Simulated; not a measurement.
# CF: results and run times by method

CF has 2 atoms, and is taken here with a charge of −1 and with spin multiplicity 3, which need not be its ground state. A run at the CCSDT(Q)/aug-cc-pVDZ level (46 basis functions) took 47 s, on 1 thread of an Arm Neoverse V1. Every run below took under a minute.

Neighbour distances: C–F 1.40 Å. Single points, run with an electronic-structure code. Each one ran with 1 thread of an Arm Neoverse V1.

| Method | Basis | Energy (hartree) | Correlation energy (hartree) | Wall time | Notes |
| --- | --- | --- | --- | --- | --- |
| PBE | aug-cc-pVDZ (46 functions) | −137.68210 | – | 0.60 s | unrestricted |
| r²SCAN | aug-cc-pVDZ (46 functions) | −137.76015 | – | 1.7 s | unrestricted; also forces |
| HF | aug-cc-pVDZ (46 functions) | −137.18804 | – | 0.15 s | unrestricted |
| B3LYP | aug-cc-pVDZ (46 functions) | −137.82575 | – | 0.63 s | unrestricted |
| CAM-B3LYP | aug-cc-pVDZ (46 functions) | −137.78111 | – | 0.72 s | unrestricted |
| r²SCANh | aug-cc-pVDZ (46 functions) | −137.75207 | – | 1.6 s | unrestricted |
| B2PLYP | aug-cc-pVDZ (46 functions) | −137.71507 | – | 0.78 s | 2 frozen orbitals; unrestricted |
| RPA@PBE | aug-cc-pVDZ (46 functions) | −137.65377 | −0.49251 | 0.81 s | 2 frozen orbitals; unrestricted |
| CCSD | aug-cc-pVDZ (46 functions) | −137.50953 | −0.32148 | 2.1 s | 2 frozen orbitals; unrestricted |
| CCSD(T) | aug-cc-pVDZ (46 functions) | −137.51941 | −0.33136 | 6.0 s | 2 frozen orbitals; unrestricted; also forces |
| CCSDT | 6-31G (18 functions) | −137.29165 | −0.18413 | 7.5 s | no frozen orbitals; restricted open-shell; also forces |
| CCSDT(Q) | aug-cc-pVDZ (46 functions) | −137.52107 | −0.33302 | 47 s | 2 frozen orbitals; unrestricted |

No ratio to PBE/aug-cc-pVDZ is drawn for the higher levels, because of different settings or searches for a lower state. The highest filled level lies above zero in at least one run, where the extra charge is then held only by the finite basis. CCSDT(Q)/aug-cc-pVDZ lies 1.66 millihartree below CCSD(T)/aug-cc-pVDZ.

The CCSDT(Q)/aug-cc-pVDZ run was launched with `dft run in.yaml --threads 1 --pin off --events-out ev --progress --plain --max-ram 2393MiB`.

Each time is the wall time of a single run on a host shared with other jobs, which makes it rough. The program was a development build of December 2026, and later builds may differ in speed. Unless noted, its times include a search for a lower state from other starts. The results hold for the settings shown, and need not be converged.
